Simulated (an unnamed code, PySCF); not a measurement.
# C5H8F2O: results and run times by method

C5H8F2O (SMILES O=CCCCC(F)F) has 16 atoms, and is taken here as neutral and with spin multiplicity 1. A run at the CCSD(T)/def2-SVP level (152 basis functions) needed 52 s in the unnamed code, on 4 threads of an Arm Neoverse V1.

Neighbour distances: C–F 1.36 Å, C–O 1.21 Å, C–C 1.51 to 1.53 Å, C–H 1.10 to 1.13 Å. Single points, computed with the unnamed code. Hardware for each run: 4 threads of an Arm Neoverse V1.

| Method | Basis | Energy (hartree) | Correlation energy (hartree) | Wall time | Notes |
| --- | --- | --- | --- | --- | --- |
| MP2 | def2-TZVPP (360 functions) | −469.49181 | −1.56171 | 11 s | 8 frozen orbitals |
| CCSD(T) | def2-SVP (152 functions) | −468.70603 | −1.33060 | 52 s | 8 frozen orbitals |

No cost ratio is given, since the runs differ in settings.

Another geometry was used too. Neighbour distances: C–F 1.36 Å, C–O 1.20 Å, C–C 1.50 to 1.53 Å, C–H 1.09 to 1.11 Å. Single point, run with PySCF 2.14.0 (with in-house routines). Settings: def2-SVP (152 functions); density fitting; continuum solvent, methanol; PBE0. Result: energy −469.40692 hartree, HOMO–LUMO gap 6.84 eV, dipole 1.17 D.

Another geometry was used too. Neighbour distances: C–F 1.35 to 1.36 Å, C–O 1.20 Å, C–C 1.50 to 1.53 Å, C–H 1.09 to 1.11 Å. Single point, run with the unnamed code. Settings: def2-SVP (152 functions); no search from other starts. r²SCAN-D4 took 1.9 s on 4 threads of an Arm Neoverse V1. Result: energy −469.65678 hartree.

The CCSD(T)/def2-SVP run was launched with `dft run input.yaml --threads 4 --pin off --max-ram 7830MiB --events-out events.jsonl --progress --plain --runs-dir runs`.

Times are wall-clock times, each measured once on a shared host, where other jobs can slow it. The unnamed code was a development build of December 2026, and later builds may differ in speed. Unless noted, its times include a search for a lower state from other starts. Results belong to these settings; their convergence is not shown here.
